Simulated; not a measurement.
# What PBE and CCSD(T) cost for CH2B2OSi

CH2B2OSi has 7 atoms, and is taken here as neutral and with spin multiplicity 1. A run at the CCSD(T)/def2-TZVPP level (194 basis functions) took 51 s, on 2 threads of an AMD EPYC 7R32.

Neighbour distances include: B–Si 1.84 to 2.21 Å, C–O 1.37 Å, B–O 1.43 Å, B–C 1.47 to 1.75 Å. Single points, run with an electronic-structure code. Settings: def2-TZVPP (194 functions). Each one ran with 2 threads of an AMD EPYC 7R32.

| Method | Energy (hartree) | Correlation energy (hartree) | HOMO–LUMO gap (eV) | Wall time | Notes |
| --- | --- | --- | --- | --- | --- |
| PBE-D4 | −453.34859 | – | – | 1.8 s |  |
| r²SCAN-D4 | −453.57083 | – | – | 3.7 s |  |
| B3LYP-D4 | −453.72040 | – | – | 2.6 s |  |
| PBE0-D4 | −453.37448 | – | 3.64 | 2.8 s |  |
| ωB97M-V | −453.61211 | – | – | 8.0 s |  |
| CCSD(T) | −452.88455 | −0.75590 | – | 51 s | 9 frozen orbitals |

At the same numerical settings on the same kind of machine, r²SCAN-D4 took about 2.1 times as long as PBE-D4, ωB97M-V about 4.5 times and CCSD(T) about 28 times.

The CCSD(T) run was launched with `dft run in.yaml --threads 2 --pin off --events-out ev --progress --plain --max-ram 4352MiB`.

Times are wall-clock times, each measured once on a shared host, where other jobs can slow it. The program was a development build of December 2026, and later builds may differ in speed. Unless noted, its times include a search for a lower state from other starts. The results hold for the settings shown, and need not be converged.
